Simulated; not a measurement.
# Timings for LaCuSeO: PBE, HSE06 and more

The system is a crystal of composition LaCuSeO. A run at the HSE06 level (8 atoms, 4×4×2 k mesh) needed 2.0 min, on 4 threads of an Arm Neoverse V1.

Cell: 8 atoms, space group P4/nmm, edges of 4.057, 4.057 and 8.817 Å, angles of 90°, 18.14 Å³ per atom. Single points with forces, stress and bands on a path, run with an electronic-structure code. Settings: no spin polarisation. Hardware for each run: 4 threads of an Arm Neoverse V1.

| Method | Basis | k mesh | Gap (eV) | Pressure (GPa) | Largest force (eV/Å) | Wall time |
| --- | --- | --- | --- | --- | --- | --- |
| PBE | PAW, 420 eV | 6×6×4 | 1.50 | 1.3 | 0.170 | 11 s |
| r²SCAN | PAW, 500 eV | 6×6×4 | 1.84 | 0.0 | 0.001 | 14 s |
| HSE06 | PAW, 420 eV | 4×4×2 | 2.73 | 0.2 | 0.265 | 2.0 min |
| PBE0 | PAW, 420 eV | 4×4×2 | 3.43 | 0.2 | 0.245 | 2.0 min |

No ratio to PBE is drawn for r²SCAN, HSE06 or PBE0, since the runs differ in settings.

Starting cell: 8 atoms, space group P4/nmm, edges of 4.067, 4.067 and 8.797 Å, angles of 90°, 18.19 Å³ per atom. Relaxations of cell and atoms, run with an electronic-structure code. Settings: a 6×6×4 k mesh; no spin polarisation. Hardware for each run: 2 threads of an Intel Xeon Platinum 8488C (Sapphire Rapids).

| Method | Basis | Relaxed volume (Å³/atom) | Gap (eV) | Wall time |
| --- | --- | --- | --- | --- |
| PBE | PAW (an earlier set), 420 eV | 18.37 | 1.50 | 62 s |
| r²SCAN | PAW (an earlier set), 500 eV | 18.13 | 1.84 | 94 s |

No cost ratio is given, since the runs differ in settings.

The HSE06 run was launched with `dft run input.yaml --threads 4 --pin off --max-ram 7372MiB --backend cpu --events-out ev --progress --plain --runs-dir out`.

Each time is the wall time of a single run on a shared host, where other jobs can slow it. The times of the program are those of a development build of December 2026. Gaps are read on the k mesh, which can miss the band edges. The results hold for the settings shown, and need not be converged.
